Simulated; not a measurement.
# The cost of calculations on C8H11N

C8H11N (SMILES Cn1cccc1C1CC1) has 20 atoms, and is taken here as neutral and with spin multiplicity 1. A run at the PBE0-D4/def2-TZVP level (345 basis functions) finished in 5.4 s, on 4 threads of an AMD EPYC 7R43 (Zen 3).

Neighbour distances: C–N 1.36 to 1.43 Å, C–C 1.37 to 1.51 Å, C–H 1.07 to 1.09 Å. Single points, computed with an electronic-structure code. Hardware for each run: 4 threads of an AMD EPYC 7R43 (Zen 3).
- r²SCAN-D4 (def2-SVP, 181 functions; no search from other starts): 2.1 s; energy −365.70239 hartree
- HF (STO-3G, 56 functions): 0.30 s; energy −359.33400 hartree

No ratio is drawn from the two times, since the runs differ in settings.

Another geometry was used too. Neighbour distances: C–N 1.38 to 1.45 Å, C–C 1.38 to 1.52 Å, C–H 1.09 to 1.10 Å. Single point, computed with an electronic-structure code. Settings: def2-TZVP (345 functions). PBE0-D4 took 5.4 s on 4 threads of an AMD EPYC 7R43 (Zen 3). Result: energy −365.89132 hartree.

The PBE0-D4/def2-TZVP run was launched with `dft run input.yaml --threads 4 --pin off --max-ram 8700MiB --events-out events.jsonl --progress --plain --runs-dir runs`.

Each time is the wall time of a single run on a shared host, where other jobs can slow it. The program was a development build of December 2026, and later builds may differ in speed. Unless noted, its times include a search for a lower state from other starts. Results belong to these settings; their convergence is not shown here.
